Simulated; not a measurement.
# AlSiH4OI: results and run times by method

AlSiH4OI has 8 atoms, and is taken here as neutral and with spin multiplicity 1. A run at the r²SCAN-D4/def2-SVP level (96 basis functions) took 3.3 s, on 1 thread of an Arm Neoverse V1. Every run below took under ten seconds.

Neighbour distances: Si–I 2.46 Å, Si–O 1.62 Å, Al–O 1.69 Å, Si–H 1.45 Å. No bond of normal length joins AlSiH2OI, H and H, which come within 0.84 Å. Single points, computed with an electronic-structure code. Each run used 1 thread of an Arm Neoverse V1.

| Method | Basis | Energy (hartree) | Wall time | Notes |
| --- | --- | --- | --- | --- |
| r²SCAN-D4 | def2-SVP (96 functions) | −907.12580 | 3.3 s | no search from other starts; core potential |
| HF | STO-3G (54 functions) | −7451.50216 | 0.68 s |  |

No ratio is drawn from the two times, since the runs differ in settings.

The r²SCAN-D4/def2-SVP run was launched with `dft run input.yaml --threads 1 --pin off --max-ram 2610MiB --events-out events.jsonl --progress --plain --runs-dir runs`.

Times are wall-clock times, each measured once on a shared host, where other jobs can slow it. The program was a development build of December 2026, and later builds may differ in speed. Unless noted, its times include a search for a lower state from other starts. The results hold for the settings shown, and need not be converged.
